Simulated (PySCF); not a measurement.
Timings for C6H6BN3O2S: mPW1PW91 and PBE0

C6H6BN3O2S (SMILES NC(=O)N1N=Cc2ccsc2B1O) has 19 atoms, and is taken here as neutral and with spin multiplicity 1. An NMR calculation at the PBE0/pcSseg-1 level (258 basis functions) took 78 s in PySCF, on 1 thread of an Intel Xeon 6975P-C (Granite Rapids). Every run below took under ten minutes.

Neighbour distances include: C–S 1.71 to 1.72 Å, C–O 1.22 Å, N–N 1.35 Å, C–N 1.29 to 1.41 Å. NMR calculations, computed with PySCF 2.14.0 (with in-house routines). Settings: density fitting. Each one ran with 1 thread of an Intel Xeon 6975P-C (Granite Rapids).

Method    Basis                     Mean C shielding (ppm)  Mean H shielding (ppm)  HOMO–LUMO gap (eV)  Wall time  Notes
PBE0      pcSseg-1 (258 functions)  38.6                    23.38                   5.34                78 s       continuum solvent, tetrahydrofuran
mPW1PW91  pcSseg-2 (559 functions)  33.8                    23.52                   5.27                7.1 min

No cost ratio is given, since the runs differ in settings.

Each time is the wall time of a single run on a host shared with other jobs, which makes it rough. Results belong to these settings; their convergence is not shown here.
